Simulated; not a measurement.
# What PBE and CCSDT(Q) cost for ZrN2

ZrN2 has 3 atoms, and is taken here with a charge of +1 and with spin multiplicity 2. A run at the CCSDT(Q)/def2-TZVPP level (118 basis functions) finished in 4.6 min, on one NVIDIA H100 GPU and 2 threads of an AMD EPYC 7R13 (Zen 3).

Neighbour distances: Zr–N 2.24 Å, N–N 1.13 Å. Single points, computed with an electronic-structure code. Settings: def2-TZVPP (118 functions); core potential.

| Method | Energy (hartree) | Correlation energy (hartree) | Wall time | Hardware | Notes |
| --- | --- | --- | --- | --- | --- |
| PBE | −156.14164 | – | 12 s | 1 × NVIDIA H100 + 2 threads, AMD EPYC 7R13 (Zen 3) | unrestricted |
| r²SCAN | −156.21471 | – | 18 s | 1 × NVIDIA H100 + 2 threads, AMD EPYC 7R13 (Zen 3) | unrestricted |
| HF | −155.20025 | – | 33 s | 1 thread, AMD EPYC 7R13 (Zen 3) | unrestricted |
| B3LYP | −156.26223 | – | 30 s | 1 × NVIDIA H100 + 2 threads, AMD EPYC 7R13 (Zen 3) | unrestricted |
| PBE0 | −156.11212 | – | 11 s | 1 × NVIDIA H100 + 2 threads, AMD EPYC 7R13 (Zen 3) | unrestricted |
| ωB97M-V | −156.14025 | – | 36 s | 1 × NVIDIA H100 + 2 threads, AMD EPYC 7R13 (Zen 3) | unrestricted |
| B2PLYP | −156.01570 | – | 13 s | 1 × NVIDIA H100 + 2 threads, AMD EPYC 7R13 (Zen 3) | 6 frozen orbitals; unrestricted |
| RPA@PBE | −155.84117 | −0.68827 | 37 s | 1 × NVIDIA H100 + 2 threads, AMD EPYC 7R13 (Zen 3) | 6 frozen orbitals; unrestricted |
| CCSD(T) | −155.64328 | −0.46293 | 24 s | 1 × NVIDIA H100 + 2 threads, AMD EPYC 7R13 (Zen 3) | 6 frozen orbitals; restricted open-shell |
| CCSDT(Q) | −155.64657 | −0.46622 | 4.6 min | 1 × NVIDIA H100 + 2 threads, AMD EPYC 7R13 (Zen 3) | 6 frozen orbitals; restricted open-shell |

No ratio to PBE is drawn for the higher levels, because of different settings or searches for a lower state. ⟨S²⟩ of the unrestricted determinant reaches 1.77, against 0.75 for a pure spin state. CCSDT(Q) lies 3.29 millihartree below CCSD(T).

The CCSDT(Q) run was launched with `dft run in.yaml --threads 2 --pin off --events-out ev --progress --plain --max-ram 15360MiB --backend cuda --devices 0, --max-vram 18GiB`.

Each time is the wall time of a single run on a shared host, where other jobs can slow it. Other jobs may have used the GPU too. The times of the program are those of a development build of December 2026. Unless noted, its times include a search for a lower state from other starts. Results belong to these settings; their convergence is not shown here.
